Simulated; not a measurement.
# C2H7BSi: results and run times by method

C2H7BSi (SMILES BC(=C)[SiH3]) has 11 atoms, and is taken here as neutral and with spin multiplicity 1. A run at the CCSD(T)/def2-SVP level (95 basis functions) took 7.2 s, on 2 threads of an Intel Xeon at 2.5 GHz (Skylake/Cascade Lake). Every run below took under ten seconds.

Neighbour distances include: Si–C 1.88 Å, C–C 1.35 Å, B–C 1.55 Å, Si–H 1.50 Å. Single points, run with an electronic-structure code. Each run used 2 threads of an Intel Xeon at 2.5 GHz (Skylake/Cascade Lake).

| Method | Basis | Energy (hartree) | Correlation energy (hartree) | Wall time | Notes |
| --- | --- | --- | --- | --- | --- |
| MP2 | def2-TZVPP (233 functions) | −393.98534 | −0.54958 | 9.6 s | 8 frozen orbitals |
| CCSD(T) | def2-SVP (95 functions) | −393.74377 | −0.52415 | 7.2 s | 8 frozen orbitals |

No ratio is drawn from the two times, since the runs differ in settings.

Another geometry was used too. Neighbour distances include: Si–C 1.91 Å, C–C 1.33 Å, B–C 1.53 Å, Si–H 1.46 to 1.47 Å. Single point, run with an electronic-structure code. Settings: def2-SVP (95 functions); no search from other starts. r²SCAN-D4 took 2.8 s on 2 threads of an Intel Xeon at 2.5 GHz (Skylake/Cascade Lake). Result: energy −394.43273 hartree, HOMO–LUMO gap 4.45 eV.

The CCSD(T)/def2-SVP run was launched with `dft run input.yaml --threads 2 --pin off --max-ram 5220MiB --events-out events.jsonl --progress --plain --runs-dir runs`.

Each time is the wall time of a single run on a shared host, where other jobs can slow it. The program was a development build of December 2026, and later builds may differ in speed. Unless noted, its times include a search for a lower state from other starts. The results hold for the settings shown, and need not be converged.
